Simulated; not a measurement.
# The cost of calculations on CH7B2N

CH7B2N (SMILES CBBN) has 11 atoms, and is taken here as neutral and with spin multiplicity 1. A run at the CCSD(T)/def2-TZVPP level (222 basis functions) needed 98 s, on 2 threads of an Arm Neoverse V2. Every run below took under five minutes.

Neighbour distances include: B–N 1.39 Å, B–C 1.56 Å, B–B 1.68 Å, N–H 1.01 Å. Single points, run with an electronic-structure code. Hardware for each run: 2 threads of an Arm Neoverse V2.

| Method | Basis | Energy (hartree) | Correlation energy (hartree) | HOMO–LUMO gap (eV) | Dipole (D) | Wall time | Notes |
| --- | --- | --- | --- | --- | --- | --- | --- |
| LDA | def2-TZVPP (222 functions) | −145.40062 | – | 3.92 | – | 1.4 s |  |
| revPBE-D4 | def2-TZVPP (222 functions) | −146.81209 | – | 4.21 | – | 2.4 s |  |
| B97M-V | def2-TZVPP (222 functions) | −146.85454 | – | 4.75 | – | 11 s |  |
| r²SCAN-D4 | def2-TZVPP (222 functions) | −146.74447 | – | 4.78 | 1.68 | 5.5 s | also forces |
| HSE06-D4 | def2-TZVPP (222 functions) | −146.64301 | – | 5.65 | – | 3.2 s |  |
| PBE0-D4 | def2-TZVPP (222 functions) | −146.65308 | – | 6.44 | – | 2.9 s |  |
| r²SCANh-D4 | def2-TZVPP (222 functions) | −146.74011 | – | 5.60 | – | 4.9 s |  |
| PBE-QIDH | def2-TZVPP (222 functions) | −146.62563 | – | – | – | 6.0 s | 4 frozen orbitals |
| MP2 | def2-QZVPP (438 functions) | −146.47564 | −0.63107 | – | – | 25 s | 4 frozen orbitals |
| RPA@PBE | def2-TZVPP (222 functions) | −146.83072 | −1.03036 | – | – | 6.0 s | 4 frozen orbitals |
| CCSD(T) | def2-TZVPP (222 functions) | −146.49906 | −0.66169 | – | – | 98 s | 4 frozen orbitals |

On like hardware and at like settings, PBE-QIDH/def2-TZVPP took about 4.5 times as long as LDA/def2-TZVPP, RPA@PBE/def2-TZVPP about 4.5 times and CCSD(T)/def2-TZVPP about 73 times. No ratio to LDA/def2-TZVPP is drawn for r²SCAN-D4/def2-TZVPP or MP2/def2-QZVPP, since the runs differ in settings.

The CCSD(T)/def2-TZVPP run was launched with `dft run in.yaml --threads 2 --pin off --events-out ev --progress --plain --max-ram 4352MiB`.

Each time is the wall time of a single run on a host shared with other jobs, which makes it rough. The program was a development build of December 2026, and later builds may differ in speed. Unless noted, its times include a search for a lower state from other starts. The results hold for the settings shown, and need not be converged.
